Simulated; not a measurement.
# Cd2SeS: results and run times by method

The system is a periodic cell of composition Cd2SeS. A run at the r²SCAN level (96 atoms, 1×1×1 shifted k mesh) finished in 10 s, on one NVIDIA GB200 GPU and 8 threads of an Arm Neoverse V2.

Cell: 96 atoms, space group P1, edges of 12.627, 14.601 and 13.723 Å, angles of 90°, 26.36 Å³ per atom. Single point with forces, populations and analysis of states, run with an electronic-structure code. Settings: plane waves to 500 eV with PAW; a 1×1×1 shifted k mesh; no spin polarisation; symmetry off. r²SCAN took 10 s on one NVIDIA GB200 GPU and 8 threads of an Arm Neoverse V2. Result: gap 2.21 eV, largest force 0.025 eV/Å.

Starting cell: 96 atoms, space group P1, edges of 12.639, 14.594 and 13.731 Å, angles of 90°, 26.38 Å³ per atom. Relaxation of the atoms and part of the cell, computed with an electronic-structure code. Further output: populations. Settings: plane waves to 420 eV with PAW; a 1×1×1 shifted k mesh; no spin polarisation; symmetry off. PBEsol took 10 s on one NVIDIA GB200 GPU and 8 threads of an Arm Neoverse V2. Result: relaxed volume 26.36 Å³/atom, gap 1.70 eV.

The r²SCAN run was launched with `dft run in.yaml --threads 8 --pin off --max-ram 118750MiB --runs-dir r --events-out ev --progress --plain --backend cuda --devices 0, --max-vram 170GiB`.

Times are wall-clock times, each measured once on a shared host, where other jobs can slow it. Other jobs may have used the GPU too. The program was a development build of December 2026, and later builds may differ in speed. Gaps are read on the k mesh, which can miss the band edges. The results hold for the settings shown, and need not be converged.
